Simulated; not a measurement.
# How long does HSE06 take for Si48C48O?

The system is a supercell of composition Si48C48O with a charge of −2 per cell. A run at the HSE06 level (97 atoms, 1×1×1 shifted k mesh) took 3.3 min, on 8 threads of an Arm Neoverse V2.

Cell: 97 atoms, edges of 10.718, 10.718 and 10.129 Å, angles of 90°, 90° and 120°, 10.39 Å³ per atom. Single points with forces, run with an electronic-structure code. Settings: a 1×1×1 shifted k mesh; no spin polarisation. Hardware for each run: 8 threads of an Arm Neoverse V2.

| Method | Basis | Gap (eV) | Largest force (eV/Å) | Wall time |
| --- | --- | --- | --- | --- |
| r²SCAN | PAW (an earlier set), 500 eV | 2.83 | 0.409 | 17 s |
| HSE06 | PAW (an earlier set), 420 eV | 3.51 | 0.440 | 3.3 min |

No ratio is drawn from the two times, since the runs differ in settings.

The HSE06 run was launched with `dft run input.yaml --threads 8 --pin off --max-ram 19783MiB --backend cpu --events-out ev --progress --plain --runs-dir out`.

Times are wall-clock times, each measured once on a host shared with other jobs, which makes it rough. The times of the program are those of a development build of December 2026. Gaps lie between the cell's highest filled and lowest empty level on the k mesh. The results hold for the settings shown, and need not be converged.
